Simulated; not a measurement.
# The cost of calculations on Ti12B24H

The system is a supercell of composition Ti12B24H. A run at the r²SCAN level (37 atoms, 3×2×2 k mesh) needed 11 s, on 8 threads of an Arm Neoverse V2. Every run below took under a minute.

Cell: 37 atoms, edges of 6.064, 9.095 and 6.448 Å, angles of 90°, 90° and 120°, 8.32 Å³ per atom. Single points with forces, run with an electronic-structure code. Settings: a 3×2×2 k mesh; no spin polarisation. Hardware for each run: 8 threads of an Arm Neoverse V2.

| Method | Basis | Gap (eV) | Largest force (eV/Å) | Wall time |
| --- | --- | --- | --- | --- |
| LDA | PAW (an earlier set), 420 eV | none | 0.030 | 5.5 s |
| PBEsol | PAW (an earlier set), 420 eV | none | 0.055 | 5.7 s |
| r²SCAN | PAW (an earlier set), 500 eV | none | 0.075 | 11 s |

No ratio to LDA is drawn for r²SCAN, since the runs differ in settings.

The r²SCAN run was launched with `dft run input.yaml --threads 8 --pin off --max-ram 19783MiB --backend cpu --events-out ev --progress --plain --runs-dir out`.

Each time is the wall time of a single run on a host shared with other jobs, which makes it rough. The times of the program are those of a development build of December 2026. The 3×2×2 mesh is coarse, and a denser one would cost more. The results hold for the settings shown, and need not be converged.
